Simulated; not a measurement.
What PBE and r²SCAN cost for Mg3Ir

The system is a crystal of composition Mg3Ir. A relaxation of cell and atoms at the r²SCAN level (8 atoms, 8×8×4 k mesh) needed 55 s, on 2 threads of an Intel Xeon Platinum 8488C (Sapphire Rapids).

Starting cell: 8 atoms, space group P6_3/mmc, edges of 4.549, 4.549 and 8.229 Å, angles of 90°, 90° and 120°, 18.43 Å³ per atom. Relaxations of cell and atoms, computed with an electronic-structure code. Settings: no spin polarisation.

Method  Basis                         k mesh   Relaxed volume (Å³/atom)  Gap (eV)  Wall time  Hardware                                                 Notes
PBE     PAW, 420 eV                   6×6×2    18.82                     none      47 s       1 thread, Intel Xeon at 2.5 GHz (Skylake/Cascade Lake)
PBEsol  PAW, 420 eV                   12×12×6  18.30                     none      4.4 min    2 threads, Intel Xeon at 2.5 GHz (Skylake/Cascade Lake)  also fields on a grid
r²SCAN  PAW (an earlier set), 500 eV  8×8×4    18.43                     none      55 s       2 threads, Intel Xeon Platinum 8488C (Sapphire Rapids)

No ratio to PBE is drawn for r²SCAN, since the runs differ in hardware and settings.

The r²SCAN run was launched with:
    dft run input.yaml --threads 2 --pin off --max-ram 5632MiB --backend cpu --events-out ev --progress --plain --runs-dir out

Each time is the wall time of a single run on a host shared with other jobs, which makes it rough. The times of the program are those of a development build of December 2026. Results belong to these settings; their convergence is not shown here.
